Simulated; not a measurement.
# How long does r²SCAN take for KGaSiHO?

KGaSiHO has 5 atoms, and is taken here with a charge of −1 and with spin multiplicity 1. A run at the r²SCAN-D4/def2-SVPD level (120 basis functions) took 3.9 s, on 2 threads of an Arm Neoverse V1.

Neighbour distances include: K–Ga 2.35 Å, Ga–Si 1.43 Å, K–Si 2.31 Å, K–O 3.16 Å. Single points, run with an electronic-structure code. Hardware for each run: 2 threads of an Arm Neoverse V1.
- r²SCAN-D4 (def2-SVPD, 120 functions; no search from other starts): 3.9 s; energy −2888.73300 hartree
- HF (STO-3G, 46 functions): 0.32 s; energy −2853.27012 hartree

No ratio is drawn from the two times, since the runs differ in settings.

The r²SCAN-D4/def2-SVPD run was launched with `dft run input.yaml --threads 2 --pin off --max-ram 4350MiB --events-out events.jsonl --progress --plain --runs-dir runs`.

Each time is the wall time of a single run on a host shared with other jobs, which makes it rough. The times of the program are those of a development build of December 2026. Unless noted, its times include a search for a lower state from other starts. The results hold for the settings shown, and need not be converged.
